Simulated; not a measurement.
# Timings for C2H9AlOS: HF and r²SCAN

C2H9AlOS (SMILES CC[SH+][AlH2-][OH]) has 14 atoms, and is taken here as neutral and with spin multiplicity 1. A run at the r²SCAN-D4/def2-SVP level (123 basis functions) needed 2.9 s, on 2 threads of an Arm Neoverse V1. Every run below took under ten seconds.

Neighbour distances include: Al–S 2.52 Å, C–S 1.84 Å, Al–O 1.65 Å, C–C 1.51 Å. Single points, computed with an electronic-structure code. Each one ran with 2 threads of an Arm Neoverse V1.

| Method | Basis | Energy (hartree) | HOMO–LUMO gap (eV) | Wall time | Notes |
| --- | --- | --- | --- | --- | --- |
| r²SCAN-D4 | def2-SVP (123 functions) | −797.05210 | 5.41 | 2.9 s | no search from other starts |
| HF | STO-3G (42 functions) | −786.08031 | – | 0.20 s |  |

No cost ratio is given, since the runs differ in settings.

The r²SCAN-D4/def2-SVP run was launched with `dft run input.yaml --threads 2 --pin off --max-ram 5220MiB --events-out events.jsonl --progress --plain --runs-dir runs`.

Each time is the wall time of a single run on a host shared with other jobs, which makes it rough. The times of the program are those of a development build of December 2026. Unless noted, its times include a search for a lower state from other starts. The results hold for the settings shown, and need not be converged.
